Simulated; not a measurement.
# CMoO at 10 levels of theory: results, times and hardware

CMoO has 3 atoms, and is taken here as neutral and with spin multiplicity 3, which need not be its ground state. A run at the CCSDT(Q)/def2-SVP level (59 basis functions) needed 32 s, on one NVIDIA H100 GPU and 2 threads of an AMD EPYC 7R13 (Zen 3).

Neighbour distances: Mo–C 1.87 Å, C–O 1.16 Å. Single points, computed with an electronic-structure code. Settings: def2-SVP (59 functions); core potential.

| Method | Energy (hartree) | Correlation energy (hartree) | Dipole (D) | Wall time | Hardware | Notes |
| --- | --- | --- | --- | --- | --- | --- |
| PBE | −181.22253 | – | – | 21 s | 1 thread, AMD EPYC 7R13 (Zen 3) | unrestricted |
| r²SCAN | −181.29130 | – | 4.16 | 45 s | 1 thread, AMD EPYC 7R13 (Zen 3) | unrestricted; also forces |
| HF | −180.07203 | – | – | 9.5 s | 1 thread, AMD EPYC 7R13 (Zen 3) | unrestricted |
| B3LYP | −181.33510 | – | – | 19 s | 1 thread, AMD EPYC 7R13 (Zen 3) | unrestricted |
| r²SCAN0 | −181.21998 | – | – | 29 s | 1 thread, AMD EPYC 7R13 (Zen 3) | unrestricted |
| ωB97M-V | −181.17632 | – | 4.17 | 1.8 min | 1 thread, AMD EPYC 7R13 (Zen 3) | unrestricted; also forces |
| B2PLYP | −181.02061 | – | – | 22 s | 1 thread, AMD EPYC 7R13 (Zen 3) | 6 frozen orbitals; unrestricted |
| RPA@PBE | −180.68824 | −0.66556 | – | 19 s | 1 thread, AMD EPYC 7R13 (Zen 3) | 6 frozen orbitals; unrestricted |
| CCSD(T) | −180.51338 | −0.45918 | – | 81 s | 1 thread, AMD EPYC 7R13 (Zen 3) | 6 frozen orbitals; restricted open-shell; also forces |
| CCSDT(Q) | −180.51738 | −0.46318 | – | 32 s | 1 × NVIDIA H100 + 2 threads, AMD EPYC 7R13 (Zen 3) | 6 frozen orbitals; restricted open-shell |

No ratio to PBE is drawn for the higher levels, because of different hardware or settings or searches for a lower state. ⟨S²⟩ of the unrestricted determinant reaches 3.42, against 2.00 for a pure spin state. CCSDT(Q) lies 4.00 millihartree below CCSD(T). A busy host probably lengthened the run of CCSDT(Q).

The CCSDT(Q) run was launched with `dft run in.yaml --threads 2 --pin off --events-out ev --progress --plain --max-ram 24576MiB --backend cuda --devices 0, --max-vram 18GiB`.

Each time is the wall time of a single run on a shared host, where other jobs can slow it. Other jobs may have used the GPU too. The program was a development build of December 2026, and later builds may differ in speed. Unless noted, its times include a search for a lower state from other starts. The results hold for the settings shown, and need not be converged.
